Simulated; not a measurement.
# How long does CCSD(T) take for GaHSCl?

GaHSCl has 4 atoms, and is taken here with a charge of +1 and with spin multiplicity 1. A run at the CCSD(T)/cc-pVDZ level (68 basis functions) finished in 9.0 s, on 1 thread of an Arm Neoverse V1. Every run below took under five minutes.

Neighbour distances: Ga–Cl 2.17 Å, Ga–S 2.23 Å, S–H 1.35 Å. Single points, computed with an electronic-structure code. Settings: cc-pVDZ (68 functions). Hardware for each run: 1 thread of an Arm Neoverse V1.

| Method | Energy (hartree) | Correlation energy (hartree) | HOMO–LUMO gap (eV) | Wall time | Notes |
| --- | --- | --- | --- | --- | --- |
| PBE | −2782.91481 | – | 0.96 | 6.9 s |  |
| SVWN5 | −2777.68770 | – | 0.88 | 4.5 s |  |
| r²SCAN | −2783.48917 | – | 1.29 | 16 s |  |
| HF | −2780.60016 | – | 8.62 | 3.0 s |  |
| HSE06 | −2783.00416 | – | 2.11 | 9.0 s |  |
| PBE0 | −2783.01874 | – | 2.88 | 8.7 s |  |
| ωB97M-V | −2783.41385 | – | 7.00 | 79 s |  |
| PBE-QIDH | −2782.42352 | – | – | 11 s | 19 frozen orbitals |
| MP2 | −2780.92879 | −0.32863 | – | 3.9 s | 19 frozen orbitals |
| RPA@PBE | −2781.12594 | −0.56892 | – | 12 s | 19 frozen orbitals |
| CCSD(T) | −2780.97448 | −0.37433 | – | 9.0 s | 19 frozen orbitals |

With matching settings and hardware, PBE-QIDH took about 1.2 times as long as PBE0, and MP2 about 0.45 times. A ratio under one can come from fewer iterations or a quieter host. No ratio to PBE0 is drawn for RPA@PBE or CCSD(T), because of different settings or searches for a lower state. MP2 gives 88 % of the correlation energy of CCSD(T).

The CCSD(T) run was launched with `dft run in.yaml --threads 1 --pin off --max-ram 2610MiB --events-out events.jsonl --progress --plain --runs-dir runs`.

Each time is the wall time of a single run on a shared host, where other jobs can slow it. The times of the program are those of a development build of December 2026. Unless noted, its times include a search for a lower state from other starts. Results belong to these settings; their convergence is not shown here.
